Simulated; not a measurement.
# How long does HSE06 take for Hf31ZnO64?

The system is a supercell of composition Hf31ZnO64 with a charge of −1 per cell. A run at the HSE06 level (96 atoms, 1×1×1 shifted k mesh) took 3.2 min, on one NVIDIA GB300 GPU and 8 threads of an Arm Neoverse V2. Every run below took under five minutes.

Cell: 96 atoms, edges of 10.192, 10.353 and 10.541 Å, angles of 90°, 99.6° and 90°, 11.42 Å³ per atom. Single points with forces, populations and analysis of states, run with an electronic-structure code. Settings: a 1×1×1 shifted k mesh; spin-polarised; symmetry off. Each one ran with one NVIDIA GB300 GPU and 8 threads of an Arm Neoverse V2.

| Method | Basis | Gap (eV) | Largest force (eV/Å) | Net moment (μB) | Wall time |
| --- | --- | --- | --- | --- | --- |
| r²SCAN | PAW, 500 eV | 0.16 | 0.377 | 1.00 | 17 s |
| HSE06 | PAW, 420 eV | 0.82 | 1.460 | 1.00 | 3.2 min |

No ratio is drawn from the two times, since the runs differ in settings.

The HSE06 run was launched with `dft run in.yaml --threads 8 --pin off --max-ram 118750MiB --runs-dir r --events-out ev --progress --plain --backend cuda --devices 0,`.

Times are wall-clock times, each measured once on a host shared with other jobs, which makes it rough. Other jobs may have used the GPU too. The program was a development build of December 2026, and later builds may differ in speed. With spin, its times can include a search for a lower state. Gaps lie between the cell's highest filled and lowest empty level on the k mesh. Results belong to these settings; their convergence is not shown here.
